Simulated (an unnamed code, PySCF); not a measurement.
How long does PBE0 take for SiSeF3?

SiSeF3 (SMILES F[Si](F)(F)[Se]) has 5 atoms, and is taken here as neutral and with spin multiplicity 4, which need not be its ground state. A run at the PBE0/6-31G* level (92 basis functions) needed 26 s in PySCF, on 1 thread of an Arm Neoverse V1.

Neighbour distances: Si–Se 2.24 Å, Si–F 1.57 Å. Single point, run with PySCF 2.14.0. Settings: 6-31G* (92 functions); unrestricted. PBE0 took 26 s on 1 thread of an Arm Neoverse V1. Result: energy −2989.53201 hartree, dipole 2.77 D.

Another geometry was used too. Neighbour distances: Si–Se 2.22 Å, Si–F 1.50 to 1.64 Å. The geometry need not be a minimum. Single point, run with the unnamed code. Settings: STO-3G (42 functions); restricted open-shell; ωB97M-V. Result: energy −2956.07895 hartree.

The PBE0/6-31G* run was launched with:
    OMP_NUM_THREADS=1 python input.py

Times are wall-clock times, each measured once on a host shared with other jobs, which makes it rough. The unnamed code was a development build of December 2026. Results belong to these settings; their convergence is not shown here.
